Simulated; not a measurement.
# What HF and r²SCAN cost for SiHTeO2F

SiHTeO2F (SMILES O=[Si](O)[Te]F) has 6 atoms, and is taken here as neutral and with spin multiplicity 1. A run at the r²SCAN-D4/def2-SVP level (91 basis functions) finished in 2.6 s, on 1 thread of an Arm Neoverse V2. Every run below took under ten seconds.

Neighbour distances: Si–Te 2.46 Å, Te–F 1.99 Å, Si–O 1.51 to 1.61 Å, O–H 0.96 Å. Single points, computed with an electronic-structure code. Each run used 1 thread of an Arm Neoverse V2.

| Method | Basis | Energy (hartree) | Wall time | Notes |
| --- | --- | --- | --- | --- |
| r²SCAN-D4 | def2-SVP (91 functions) | −808.13056 | 2.6 s | no search from other starts; core potential |
| HF | STO-3G (52 functions) | −7078.96797 | 0.64 s |  |

No ratio is drawn from the two times, since the runs differ in settings.

The r²SCAN-D4/def2-SVP run was launched with `dft run input.yaml --threads 1 --pin off --max-ram 2610MiB --events-out events.jsonl --progress --plain --runs-dir runs`.

Each time is the wall time of a single run on a shared host, where other jobs can slow it. The times of the program are those of a development build of December 2026. Unless noted, its times include a search for a lower state from other starts. Results belong to these settings; their convergence is not shown here.
